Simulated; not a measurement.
# Timings for Zn3SeF4: PBE, PBE0 and more

Zn3SeF4 has 8 atoms, and is taken here as neutral and with spin multiplicity 3, which need not be its ground state. A run at the PBE0-D4/def2-TZVP level (316 basis functions) took 19 s, on 4 threads of an Intel Xeon 6975P-C (Granite Rapids). Every run below took under a minute.

Neighbour distances: Zn–Se 2.39 to 2.41 Å, Zn–Zn 2.78 Å, Zn–F 1.75 to 2.02 Å. Single points, run with an electronic-structure code. Settings: def2-TZVP (316 functions); unrestricted; no search from other starts. Each run used 4 threads of an Intel Xeon 6975P-C (Granite Rapids).
- PBE-D4 (started from an earlier run): 7.5 s; energy −8137.87721 hartree
- r²SCAN-D4 (started from an earlier run): 14 s; energy −8139.19875 hartree
- PBE0-D4: 19 s; energy −8137.98827 hartree

No ratio to PBE-D4 is drawn for r²SCAN-D4 or PBE0-D4, because of different settings or a start from an earlier run.

The PBE0-D4 run was launched with `dft run in.yaml --threads 4 --pin off --events-out ev --progress --plain --max-ram 8704MiB`.

Each time is the wall time of a single run on a shared host, where other jobs can slow it. The program was a development build of December 2026, and later builds may differ in speed. Results belong to these settings; their convergence is not shown here.
